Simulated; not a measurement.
# CH4BFS at 2 levels of theory: results, times and hardware

CH4BFS (SMILES CBSF) has 8 atoms, and is taken here as neutral and with spin multiplicity 1. A run at the r²SCAN-D4/def2-SVP level (80 basis functions) took 1.2 s, on 2 threads of an Arm Neoverse V1. Every run below took under ten seconds.

Neighbour distances include: S–F 1.67 Å, B–S 1.75 Å, B–C 1.57 Å, C–H 1.09 Å. Single points, run with an electronic-structure code. Each one ran with 2 threads of an Arm Neoverse V1.

| Method | Basis | Energy (hartree) | Wall time | Notes |
| --- | --- | --- | --- | --- |
| r²SCAN-D4 | def2-SVP (80 functions) | −563.02516 | 1.2 s | no search from other starts |
| HF | STO-3G (28 functions) | −555.32218 | 0.10 s |  |

No ratio is drawn from the two times, since the runs differ in settings.

The r²SCAN-D4/def2-SVP run was launched with `dft run input.yaml --threads 2 --pin off --max-ram 4350MiB --events-out events.jsonl --progress --plain --runs-dir runs`.

Each time is the wall time of a single run on a host shared with other jobs, which makes it rough. The times of the program are those of a development build of December 2026. Unless noted, its times include a search for a lower state from other starts. Results belong to these settings; their convergence is not shown here.
